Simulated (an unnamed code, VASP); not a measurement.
# How long does HSE06 take for CH4O?

The system is a periodic cell of composition CH4O. A run at the HSE06 level (24 atoms, 2×2×2 k mesh) took 2.3 min in VASP, on one NVIDIA H100 GPU and 1 MPI rank on an AMD EPYC 7R13 (Zen 3).

Starting cell: 24 atoms, space group P2_12_12_1, edges of 4.641, 4.873 and 8.867 Å, angles of 90°, 8.36 Å³ per atom. Relaxations of cell and atoms, computed with the unnamed code. Settings: a 4×4×4 k mesh; no spin polarisation. Each one ran with 6 threads of an AMD EPYC 9R14 (Zen 4).
- PBE (plane waves to 420 eV with PAW (an earlier set)): relaxed volume 10.16 Å³/atom, gap 5.27 eV
- PBEsol (plane waves to 420 eV with PAW (an earlier set)): relaxed volume 8.58 Å³/atom, gap 5.43 eV
- r²SCAN (plane waves to 500 eV with PAW (an earlier set)): relaxed volume 8.46 Å³/atom, gap 6.12 eV

No ratio to PBE is drawn for r²SCAN, since the runs differ in settings.

Another cell: 24 atoms, space group P2_12_12_1, edges of 4.575, 4.965 and 8.936 Å, angles of 90°, 8.46 Å³ per atom. Single points with forces and stress, computed with VASP 6.6.1. Settings: no spin polarisation.
- r²SCAN (plane waves to 660 eV with PAW (C, H, O); 4×4×4 mesh): 17 min with 1 MPI rank on an Intel Xeon; gap 6.12 eV, pressure 0.2 GPa, largest force 0.156 eV/Å
- HSE06 (plane waves to 520 eV with PAW (C, H, O); 2×2×2 mesh; PRECFOCK = Fast; also fields on a grid): 2.3 min on one NVIDIA H100 GPU and 1 MPI rank on an AMD EPYC 7R13 (Zen 3); gap 7.47 eV, pressure 0.1 GPa, largest force 0.229 eV/Å
- PBE0 (plane waves to 520 eV with PAW (C, H, O); 2×2×2 mesh; PRECFOCK = Fast): 10 min with 1 MPI rank on an Intel Xeon; gap 8.26 eV, pressure 0.1 GPa, largest force 0.226 eV/Å

No ratio to r²SCAN is drawn for HSE06 or PBE0, since the runs differ in hardware or settings. The times of r²SCAN, HSE06 and PBE0 include a first step with PBE, which took 5.9 min, 27 s and 72 s. A busy host probably lengthened the run of HSE06.

Each step of the HSE06 run was launched with `mpirun -np 1 vasp_std > vasp.out`.

Each time is the wall time of a single run on a host shared with other jobs, which makes it rough. Other jobs may have used the GPU too. Gaps are read on the k mesh, which can miss the band edges. The results hold for the settings shown, and need not be converged.
